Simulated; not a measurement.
# MgF2: results and run times by method

The system is a crystal of composition MgF2. A run at the r²SCAN level (6 atoms, 10×10×10 k mesh) needed 17 s, on 2 threads of an Arm Neoverse V1. Every run below took under a minute.

Cell: 6 atoms, space group I4_1/amd, edges of 5.505 Å, angles of 138.7°, 138.7° and 59.8°, 11.97 Å³ per atom. Single points with forces, stress and bands on a path, computed with an electronic-structure code. Settings: a 10×10×10 k mesh; no spin polarisation. Hardware for each run: 2 threads of an Arm Neoverse V1.

| Method | Basis | Gap (eV) | Pressure (GPa) | Largest force (eV/Å) | Wall time |
| --- | --- | --- | --- | --- | --- |
| PBE | PAW, 420 eV | 7.21 | 4.3 | 0.072 | 6.9 s |
| r²SCAN | PAW, 500 eV | 8.04 | 0.0 | 0.002 | 17 s |

No cost ratio is given, since the runs differ in settings.

Starting cell: 6 atoms, edges of 6.094 Å, angles of 119.8°, 119.8° and 90.4°, 26.77 Å³ per atom. Relaxation of cell and atoms, run with an electronic-structure code. Settings: plane waves to 500 eV with PAW; a 6×6×6 k mesh; no spin polarisation. r²SCAN+rVV10 took 43 s on 2 threads of an Intel Xeon 6975P-C (Granite Rapids). Result: relaxed volume 26.35 Å³/atom, gap 7.38 eV.

The r²SCAN run was launched with `dft run input.yaml --threads 2 --pin off --max-ram 3686MiB --backend cpu --events-out ev --progress --plain --runs-dir out`.

Times are wall-clock times, each measured once on a host shared with other jobs, which makes it rough. The times of the program are those of a development build of December 2026. Gaps are read on the k mesh, which can miss the band edges. The results hold for the settings shown, and need not be converged.
